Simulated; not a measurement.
# CHBFSi: results and run times by method

CHBFSi has 5 atoms, and is taken here as neutral and with spin multiplicity 2. A run at the CCSD(T)/def2-TZVPP level (149 basis functions) took 61 s, on 2 threads of an Arm Neoverse V2. Every run below took under five minutes.

Neighbour distances: B–Si 1.87 Å, C–F 1.33 Å, B–C 1.44 Å, C–H 1.09 Å. Single points, computed with an electronic-structure code. Settings: def2-TZVPP (149 functions); unrestricted. Hardware for each run: 2 threads of an Arm Neoverse V2.
- PBE-D4: 4.4 s; energy −452.49702 hartree
- r²SCAN-D4: 13 s; energy −452.71027 hartree
- B3LYP-D4: 4.6 s; energy −452.84992 hartree
- PBE0-D4: 5.5 s; energy −452.51924 hartree
- ωB97M-V: 24 s; energy −452.74568 hartree
- CCSD(T) (8 frozen orbitals): 61 s; energy −452.05836 hartree, correlation energy −0.61309 hartree

No ratio to PBE-D4 is drawn for the higher levels, because of different settings or searches for a lower state. ⟨S²⟩ of the unrestricted determinant reaches 1.37, against 0.75 for a pure spin state. The T1 diagnostic reaches 0.050, so coupled cluster is less dependable here than usual.

The CCSD(T) run was launched with `dft run in.yaml --threads 2 --pin off --events-out ev --progress --plain --max-ram 4352MiB`.

Each time is the wall time of a single run on a shared host, where other jobs can slow it. The program was a development build of December 2026, and later builds may differ in speed. Unless noted, its times include a search for a lower state from other starts. Results belong to these settings; their convergence is not shown here.
